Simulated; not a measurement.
# How long does HSE06 take for In31AsO48?

The system is a supercell of composition In31AsO48 with a charge of +1 per cell. A run at the HSE06 level (80 atoms, 1×1×1 k mesh) finished in 6.1 min, on 8 threads of an AMD EPYC 7R43 (Zen 3), building on an earlier run. Every run below took under ten minutes.

Cell: 80 atoms, edges of 10.289 Å, angles of 90°, 13.61 Å³ per atom. Single points with forces, run with an electronic-structure code. Settings: spin-polarised; total moment held. Each run used 8 threads of an AMD EPYC 7R43 (Zen 3).

| Method | Basis | k mesh | Gap (eV) | Largest force (eV/Å) | Net moment (μB) | Wall time | Notes |
| --- | --- | --- | --- | --- | --- | --- | --- |
| PBE | PAW (an earlier set), 420 eV | 2×2×2 shifted | 0.03 | 0.232 | 1.00 | 3.6 min | started from an earlier run; also populations, field gradients and analysis of states |
| r²SCAN | PAW (an earlier set), 500 eV | 1×1×1 | 0.05 | 0.262 | 1.00 | 39 s |  |
| HSE06 | PAW (an earlier set), 420 eV | 1×1×1 | 0.26 | 0.498 | 1.00 | 6.1 min | started from an earlier run; also populations, field gradients and analysis of states |

No ratio to PBE is drawn for r²SCAN or HSE06, since the runs differ in settings. At one k point in this cell, the results of HSE06 may be off.

The HSE06 run was launched with `dft run input.yaml --threads 8 --pin off --max-ram 19783MiB --backend cpu --events-out ev --progress --plain --runs-dir out`.

Times are wall-clock times, each measured once on a host shared with other jobs, which makes it rough. The program was a development build of December 2026, and later builds may differ in speed. With spin, its times can include a search for a lower state. Gaps lie between the cell's highest filled and lowest empty level on the k mesh. Results belong to these settings; their convergence is not shown here.
